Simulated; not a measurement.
# CH3BMgSi at 2 levels of theory: results, times and hardware

CH3BMgSi (SMILES [BH]1C=[SiH][Mg]1) has 7 atoms, and is taken here as neutral and with spin multiplicity 1. A run at the CCSD(T)/def2-TZVP level (149 basis functions) finished in 76 s, on 1 thread of an Intel Xeon at 2.5 GHz (Skylake/Cascade Lake). Every run below took under five minutes.

Neighbour distances include: Mg–Si 2.65 Å, Si–C 1.80 Å, Mg–B 2.30 Å, B–C 1.48 Å. Single points, computed with an electronic-structure code. Each one ran with 1 thread of an Intel Xeon at 2.5 GHz (Skylake/Cascade Lake).

| Method | Basis | Energy (hartree) | Correlation energy (hartree) | HOMO–LUMO gap (eV) | Dipole (D) | Wall time | Notes |
| --- | --- | --- | --- | --- | --- | --- | --- |
| PBE0 | def2-TZVPD (179 functions) | −553.95149 | – | 3.51 | 3.07 | 15 s | also forces |
| CCSD(T) | def2-TZVP (149 functions) | −553.39062 | −0.63354 | – | – | 76 s | 8 frozen orbitals |

No ratio is drawn from the two times, since the runs differ in settings.

The CCSD(T)/def2-TZVP run was launched with `dft run input.yaml --threads 1 --pin off --max-ram 2610MiB --events-out events.jsonl --progress --plain --runs-dir runs`.

Each time is the wall time of a single run on a shared host, where other jobs can slow it. The times of the program are those of a development build of December 2026. Unless noted, its times include a search for a lower state from other starts. Results belong to these settings; their convergence is not shown here.
